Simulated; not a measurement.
# Timings for AlBNHS: HF and r²SCAN

AlBNHS (SMILES [AlH+][N-]B=S) has 5 atoms, and is taken here as neutral and with spin multiplicity 1. A run at the r²SCAN-D4/def2-SVP level (69 basis functions) finished in 2.9 s, on 1 thread of an AMD EPYC (Zen 3). Every run below took under ten seconds.

Neighbour distances: B–S 1.63 Å, Al–N 1.71 Å, B–N 1.35 Å, Al–H 1.55 Å. Single points, run with an electronic-structure code. Hardware for each run: 1 thread of an AMD EPYC (Zen 3).
- r²SCAN-D4 (def2-SVP, 69 functions; no search from other starts): 2.9 s; energy −720.49709 hartree
- HF (STO-3G, 29 functions): 0.41 s; energy −710.86771 hartree

No cost ratio is given, since the runs differ in settings.

The r²SCAN-D4/def2-SVP run was launched with `dft run input.yaml --threads 1 --pin off --max-ram 2610MiB --events-out events.jsonl --progress --plain --runs-dir runs`.

Times are wall-clock times, each measured once on a host shared with other jobs, which makes it rough. The program was a development build of December 2026, and later builds may differ in speed. Unless noted, its times include a search for a lower state from other starts. The results hold for the settings shown, and need not be converged.
